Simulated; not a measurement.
# The cost of calculations on SiAsNH4O2

SiAsNH4O2 (SMILES O[SiH]1N[As]1O) has 9 atoms, and is taken here as neutral and with spin multiplicity 1. A run at the CCSD(T)/def2-TZVPP level (239 basis functions) took 2.9 min, on 4 threads of an Arm Neoverse V2. Every run below took under five minutes.

Neighbour distances include: Si–As 2.31 Å, As–O 1.83 Å, As–N 1.89 Å, Si–O 1.63 Å. Single points, run with an electronic-structure code. Hardware for each run: 4 threads of an Arm Neoverse V2.

| Method | Basis | Energy (hartree) | Correlation energy (hartree) | HOMO–LUMO gap (eV) | Dipole (D) | Wall time | Notes |
| --- | --- | --- | --- | --- | --- | --- | --- |
| LDA | def2-TZVPP (239 functions) | −2727.19690 | – | 4.18 | – | 1.2 s |  |
| revPBE-D4 | def2-TZVPP (239 functions) | −2732.87189 | – | 4.25 | – | 1.9 s |  |
| B97M-V | def2-TZVPP (239 functions) | −2732.61014 | – | 4.67 | – | 7.5 s |  |
| r²SCAN-D4 | def2-TZVPP (239 functions) | −2733.02080 | – | 4.66 | 1.95 | 4.2 s | also forces |
| HSE06-D4 | def2-TZVPP (239 functions) | −2732.52962 | – | 5.37 | – | 3.5 s |  |
| LC-ωPBE | def2-TZVPP (239 functions) | −2732.63186 | – | 10.80 | – | 2.3 s |  |
| PBE0-D4 | def2-TZVPP (239 functions) | −2732.54381 | – | 6.14 | – | 3.0 s |  |
| PBE-QIDH | def2-TZVPP (239 functions) | −2732.10122 | – | – | – | 5.5 s | 17 frozen orbitals |
| MP2 | def2-QZVPP (450 functions) | −2731.28873 | −1.42001 | – | – | 21 s | 17 frozen orbitals |
| RPA@PBE | def2-TZVPP (239 functions) | −2731.37637 | −1.65186 | – | – | 6.5 s | 17 frozen orbitals |
| CCSD(T) | def2-TZVPP (239 functions) | −2730.93452 | −1.13053 | – | – | 2.9 min | 17 frozen orbitals |

At the same numerical settings on the same kind of machine, PBE-QIDH/def2-TZVPP took about 4.6 times as long as LDA/def2-TZVPP, RPA@PBE/def2-TZVPP about 5.4 times and CCSD(T)/def2-TZVPP about 140 times. No ratio to LDA/def2-TZVPP is drawn for r²SCAN-D4/def2-TZVPP or MP2/def2-QZVPP, since the runs differ in settings.

The CCSD(T)/def2-TZVPP run was launched with `dft run in.yaml --threads 4 --pin off --events-out ev --progress --plain --max-ram 10444MiB`.

Times are wall-clock times, each measured once on a shared host, where other jobs can slow it. The program was a development build of December 2026, and later builds may differ in speed. Unless noted, its times include a search for a lower state from other starts. The results hold for the settings shown, and need not be converged.
